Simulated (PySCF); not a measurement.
# How long does WP04 take for C2H10Cl2O2Si3?

C2H10Cl2O2Si3 (SMILES CO[SiH]([SiH](C)Cl)[SiH](O)Cl) has 19 atoms, and is taken here as neutral and with spin multiplicity 1. An NMR calculation at the WP04/6-31G* level (166 basis functions) finished in 53 s in PySCF, on 1 thread of an Arm Neoverse N1.

Neighbour distances include: Si–Cl 2.05 to 2.06 Å, Si–Si 2.32 Å, Si–O 1.62 to 1.63 Å, Si–C 1.91 Å. NMR calculations, computed with PySCF 2.14.0 (with in-house routines). Settings: density fitting. Each one ran with 1 thread of an Arm Neoverse N1.

| Method | Basis | Mean C shielding (ppm) | Mean H shielding (ppm) | HOMO–LUMO gap (eV) | Wall time |
| --- | --- | --- | --- | --- | --- |
| BLYP | cc-pVDZ (196 functions) | 161.9 | 28.50 | 4.26 | 95 s |
| WP04 | 6-31G* (166 functions) | 157.7 | 29.69 | 5.81 | 53 s |

No ratio is drawn from the two times, since the runs differ in settings.

Times are wall-clock times, each measured once on a shared host, where other jobs can slow it. The results hold for the settings shown, and need not be converged.
